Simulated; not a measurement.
What PBE and CCSD(T) cost for CH6AlClOSi

CH6AlClOSi (SMILES [SiH3]O[CH2][AlH][Cl]) has 11 atoms, and is taken here as neutral and with spin multiplicity 1. A run at the CCSD(T)/def2-TZVPP level (272 basis functions) took 2.3 min, on 4 threads of an Arm Neoverse V2. Every run below took under five minutes.

Neighbour distances include: Al–Cl 2.11 Å, Si–O 1.63 Å, Al–C 2.00 Å, C–O 1.45 Å. Single points, computed with an electronic-structure code. Each run used 4 threads of an Arm Neoverse V2.

Method     Basis                       Energy (hartree)  Correlation energy (hartree)  HOMO–LUMO gap (eV)  Dipole (D)  Wall time  Notes
PBE-D4     def2-TZVPP (272 functions)  −1108.61057       –                             4.21                2.01        2.5 s      also forces
r²SCAN-D4  def2-TZVPP (272 functions)  −1109.07925       –                             4.78                2.03        4.9 s      also forces
B3LYP-D4   def2-TZVPP (272 functions)  −1109.30256       –                             6.00                1.97        4.9 s      also forces
PBE0-D4    def2-TZVPP (272 functions)  −1108.70856       –                             6.37                –           3.3 s
ωB97X-V    def2-TZVPP (272 functions)  −1109.03420       –                             10.79               –           8.5 s
B2PLYP     def2-TZVPP (272 functions)  −1108.76779       –                             –                   –           5.5 s      17 frozen orbitals
MP2        def2-QZVPP (504 functions)  −1107.64606       −0.86792                      –                   –           20 s       17 frozen orbitals
CCSD(T)    def2-TZVPP (272 functions)  −1107.63493       −0.89164                      –                   –           2.3 min    17 frozen orbitals

With matching settings and hardware, r²SCAN-D4/def2-TZVPP took about 1.9 times as long as PBE-D4/def2-TZVPP, and B3LYP-D4/def2-TZVPP about 1.9 times. No ratio to PBE-D4/def2-TZVPP is drawn for the other higher levels, since the runs differ in settings.

The CCSD(T)/def2-TZVPP run was launched with:
    dft run in.yaml --threads 4 --pin off --events-out ev --progress --plain --max-ram 10444MiB

Times are wall-clock times, each measured once on a shared host, where other jobs can slow it. The program was a development build of December 2026, and later builds may differ in speed. Unless noted, its times include a search for a lower state from other starts. Results belong to these settings; their convergence is not shown here.
